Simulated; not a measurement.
C3H8N2: results and run times by method

C3H8N2 (SMILES CN=CCN) has 13 atoms, and is taken here as neutral and with spin multiplicity 1. A run at the CCSD(T)/def2-TZVPP level (267 basis functions) needed 3.3 min, on 4 threads of an Arm Neoverse V1.

Neighbour distances: C–N 1.26 to 1.45 Å, C–C 1.51 Å, N–H 1.01 Å, C–H 1.09 to 1.10 Å. Single points, computed with an electronic-structure code. Each one ran with 4 threads of an Arm Neoverse V1.

Method     Basis                       Energy (hartree)  Correlation energy (hartree)  HOMO–LUMO gap (eV)  Dipole (D)  Wall time  Notes
PBE-D4     def2-TZVPP (267 functions)  −228.40469        –                             4.26                2.73        2.5 s      also forces
r²SCAN-D4  def2-TZVPP (267 functions)  −228.55573        –                             4.78                2.79        4.6 s      also forces
PBE0-D4    def2-TZVPP (267 functions)  −228.42482        –                             6.83                –           2.5 s
ωB97M-V    def2-TZVPP (267 functions)  −228.58478        –                             11.27               2.84        11 s       also forces
ωB97X-V    def2-TZVPP (267 functions)  −228.62195        –                             11.55               –           7.5 s
B2PLYP     def2-TZVPP (267 functions)  −228.49291        –                             –                   –           6.0 s      5 frozen orbitals
MP2        def2-QZVPP (525 functions)  −228.20951        −0.98624                      –                   –           28 s       5 frozen orbitals
CCSD(T)    def2-TZVPP (267 functions)  −228.21818        −1.00585                      –                   –           3.3 min    5 frozen orbitals

With matching settings and hardware, r²SCAN-D4/def2-TZVPP took about 1.9 times as long as PBE-D4/def2-TZVPP, and ωB97M-V/def2-TZVPP about 4.3 times. No ratio to PBE-D4/def2-TZVPP is drawn for the other higher levels, since the runs differ in settings.

The CCSD(T)/def2-TZVPP run was launched with:
    dft run in.yaml --threads 4 --pin off --events-out ev --progress --plain --max-ram 10444MiB

Each time is the wall time of a single run on a host shared with other jobs, which makes it rough. The program was a development build of December 2026, and later builds may differ in speed. Unless noted, its times include a search for a lower state from other starts. The results hold for the settings shown, and need not be converged.
